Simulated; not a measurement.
The cost of calculations on BSi31H

The system is a supercell of composition BSi31H. A run at the HSE06 level (33 atoms, 1×1×1 shifted k mesh) needed 15 s, on 8 threads of an Intel Xeon Platinum 8259CL (Cascade Lake), building on an earlier run. Every run below took under a minute.

Cell: 33 atoms, edges of 9.474 Å, angles of 109.5°, 19.84 Å³ per atom. Single points with forces, run with an electronic-structure code. Settings: a 1×1×1 shifted k mesh; no spin polarisation. Hardware for each run: 8 threads of an Intel Xeon Platinum 8259CL (Cascade Lake).

Method  Basis                         Gap (eV)  Largest force (eV/Å)  Wall time  Notes
LDA     PAW (an earlier set), 420 eV  1.34      0.108                 2.4 s
PBE     PAW (an earlier set), 550 eV  1.43      0.037                 2.9 s
r²SCAN  PAW (an earlier set), 500 eV  1.66      0.185                 3.8 s
HSE06   PAW (an earlier set), 420 eV  –         0.180                 15 s       started from an earlier run; also populations and analysis of states

No ratio to PBE is drawn for r²SCAN or HSE06, since the runs differ in settings. At one k point in this cell, the results of HSE06 may be off.

The HSE06 run was launched with:
    dft run input.yaml --threads 8 --pin off --max-ram 18841MiB --backend cpu --events-out ev --progress --plain --runs-dir out

Each time is the wall time of a single run on a host shared with other jobs, which makes it rough. The program was a development build of December 2026, and later builds may differ in speed. Gaps lie between the cell's highest filled and lowest empty level on the k mesh. The 1×1×1 mesh is coarse, and a denser one would cost more. The results hold for the settings shown, and need not be converged.
